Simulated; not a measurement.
# What PBE and PBE0 cost for In5H9O12

In5H9O12 has 26 atoms, and is taken here with a charge of −1 and with spin multiplicity 2. A run at the PBE0-D4/def2-TZVP level (676 basis functions) finished in 8.0 s, on one NVIDIA H100 GPU and 2 threads of an AMD EPYC 7R13 (Zen 3).

Neighbour distances: In–In 3.26 to 3.53 Å, In–O 2.00 to 2.55 Å, O–O 1.48 Å, O–H 0.98 to 1.01 Å. Single points, computed with an electronic-structure code. Settings: def2-TZVP (676 functions); unrestricted; no search from other starts; density fitting; core potential. Each run used one NVIDIA H100 GPU and 2 threads of an AMD EPYC 7R13 (Zen 3).

| Method | Energy (hartree) | Wall time | Notes |
| --- | --- | --- | --- |
| PBE-D4 | −1858.71587 | 7.5 s | started from an earlier run |
| B97M-V | −1859.33051 | 9.6 s | started from an earlier run |
| PBE0-D4 | −1858.63083 | 8.0 s |  |

No ratio to PBE-D4 is drawn for B97M-V or PBE0-D4, because of different settings or a start from an earlier run.

The PBE0-D4 run was launched with `dft run in.yaml --threads 2 --pin off --events-out ev --progress --plain --max-ram 22528MiB --backend cuda --devices 0, --max-vram 18GiB`.

Each time is the wall time of a single run on a host shared with other jobs, which makes it rough. Other jobs may have used the GPU too. The program was a development build of December 2026, and later builds may differ in speed. The results hold for the settings shown, and need not be converged.
